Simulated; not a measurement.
# The cost of calculations on C2H3ClGaNO

C2H3ClGaNO (SMILES [CH3][Ga]([Cl])[N]=C=O) has 9 atoms, and is taken here as neutral and with spin multiplicity 1. A run at the CCSD(T)/def2-TZVPP level (256 basis functions) finished in 4.5 min, on 4 threads of an Arm Neoverse V1.

Neighbour distances include: Ga–Cl 2.14 Å, Ga–N 1.83 Å, Ga–C 1.94 Å, C–O 1.16 Å. Single points, run with an electronic-structure code. Hardware for each run: 4 threads of an Arm Neoverse V1.

| Method | Basis | Energy (hartree) | Correlation energy (hartree) | HOMO–LUMO gap (eV) | Dipole (D) | Wall time | Notes |
| --- | --- | --- | --- | --- | --- | --- | --- |
| LDA | def2-TZVPP (256 functions) | −2587.05531 | – | 5.03 | – | 1.4 s |  |
| BLYP-D4 | def2-TZVPP (256 functions) | −2593.29160 | – | 5.04 | – | 2.3 s |  |
| B97M-V | def2-TZVPP (256 functions) | −2592.74181 | – | 5.59 | – | 10 s |  |
| r²SCAN-D4 | def2-TZVPP (256 functions) | −2593.11204 | – | 5.69 | 3.59 | 5.5 s | also forces |
| HSE06-D4 | def2-TZVPP (256 functions) | −2592.60550 | – | 6.54 | – | 4.3 s |  |
| LC-ωPBE | def2-TZVPP (256 functions) | −2592.74040 | – | 12.09 | – | 3.0 s |  |
| PBE0-D4 | def2-TZVPP (256 functions) | −2592.62407 | – | 7.31 | – | 3.9 s |  |
| PBE-QIDH | def2-TZVPP (256 functions) | −2592.16622 | – | – | – | 7.0 s | 18 frozen orbitals |
| MP2 | def2-QZVPP (477 functions) | −2591.29032 | −1.46510 | – | – | 26 s | 18 frozen orbitals |
| RPA@PBE | def2-TZVPP (256 functions) | −2591.45420 | −1.77811 | – | – | 6.0 s | 18 frozen orbitals |
| CCSD(T) | def2-TZVPP (256 functions) | −2590.97950 | −1.21600 | – | – | 4.5 min | 18 frozen orbitals |

On like hardware and at like settings, PBE-QIDH/def2-TZVPP took about 5.2 times as long as LDA/def2-TZVPP, RPA@PBE/def2-TZVPP about 4.5 times and CCSD(T)/def2-TZVPP about 200 times. No ratio to LDA/def2-TZVPP is drawn for r²SCAN-D4/def2-TZVPP or MP2/def2-QZVPP, since the runs differ in settings.

The CCSD(T)/def2-TZVPP run was launched with `dft run in.yaml --threads 4 --pin off --events-out ev --progress --plain --max-ram 10444MiB`.

Times are wall-clock times, each measured once on a host shared with other jobs, which makes it rough. The times of the program are those of a development build of December 2026. Unless noted, its times include a search for a lower state from other starts. The results hold for the settings shown, and need not be converged.
